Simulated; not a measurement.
# C2H9GeO2: results and run times by method

C2H9GeO2 (SMILES [CH3][Ge]([CH3])([OH])[OH2+]) has 14 atoms, and is taken here with a charge of +1 and with spin multiplicity 1. A run at the CCSD(T)/def2-SVP level (133 basis functions) needed 53 s, on 2 threads of an Intel Xeon at 2.5 GHz (Skylake/Cascade Lake).

Neighbour distances: Ge–O 1.75 to 2.04 Å, Ge–C 1.91 Å, O–H 0.97 Å, C–H 1.10 Å. Single points, computed with an electronic-structure code. Each run used 2 threads of an Intel Xeon at 2.5 GHz (Skylake/Cascade Lake).

| Method | Basis | Energy (hartree) | Correlation energy (hartree) | HOMO–LUMO gap (eV) | Wall time | Notes |
| --- | --- | --- | --- | --- | --- | --- |
| PBE0 | def2-SVPD (196 functions) | −2307.95258 | – | 8.63 | 18 s | also forces |
| MP2 | def2-TZVPP (298 functions) | −2307.10124 | −1.09401 | – | 22 s | 13 frozen orbitals |
| CCSD(T) | def2-SVP (133 functions) | −2306.41933 | −0.96024 | – | 53 s | 13 frozen orbitals |

No ratio to PBE0/def2-SVPD is drawn for MP2/def2-TZVPP or CCSD(T)/def2-SVP, since the runs differ in settings.

Another geometry was used too. Neighbour distances: Ge–O 1.70 to 2.26 Å, Ge–C 1.98 to 1.99 Å, O–H 0.96 to 0.97 Å, C–H 1.08 to 1.09 Å. Single point, computed with an electronic-structure code. Settings: def2-SVP (133 functions); no search from other starts. r²SCAN-D4 took 4.5 s on 2 threads of an Intel Xeon at 2.5 GHz (Skylake/Cascade Lake). Result: energy −2308.30988 hartree.

The CCSD(T)/def2-SVP run was launched with `dft run input.yaml --threads 2 --pin off --max-ram 4350MiB --events-out events.jsonl --progress --plain --runs-dir runs`.

Times are wall-clock times, each measured once on a shared host, where other jobs can slow it. The program was a development build of December 2026, and later builds may differ in speed. Unless noted, its times include a search for a lower state from other starts. The results hold for the settings shown, and need not be converged.
